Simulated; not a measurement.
CHFOSe: results and run times by method

CHFOSe (SMILES OC(F)=[Se]) has 5 atoms, and is taken here as neutral and with spin multiplicity 3, which need not be its ground state. A run at the r²SCAN-D4/def2-SVP level (79 basis functions) took 5.4 s, on 1 thread of an Arm Neoverse V1.

Neighbour distances: C–Se 1.77 Å, C–F 1.31 Å, C–O 1.31 Å, O–H 0.97 Å. Single point with forces, run with an electronic-structure code. Settings: def2-SVP (79 functions); unrestricted. B97M-V took 19 s on 2 threads of an Arm Neoverse V1. Result: energy −2614.22926 hartree, dipole 2.30 D.

Another geometry was used too. Neighbour distances: C–Se 1.75 Å, C–F 1.32 Å, C–O 1.31 Å, O–H 0.97 Å. Single point, computed with an electronic-structure code. Settings: def2-SVP (79 functions); unrestricted; no search from other starts. r²SCAN-D4 took 5.4 s on 1 thread of an Arm Neoverse V1. Result: energy −2614.63268 hartree.

The r²SCAN-D4 run was launched with:
    dft run input.yaml --threads 1 --pin off --max-ram 2610MiB --events-out events.jsonl --progress --plain --runs-dir runs

Each time is the wall time of a single run on a shared host, where other jobs can slow it. The program was a development build of December 2026, and later builds may differ in speed. Unless noted, its times include a search for a lower state from other starts. Results belong to these settings; their convergence is not shown here.
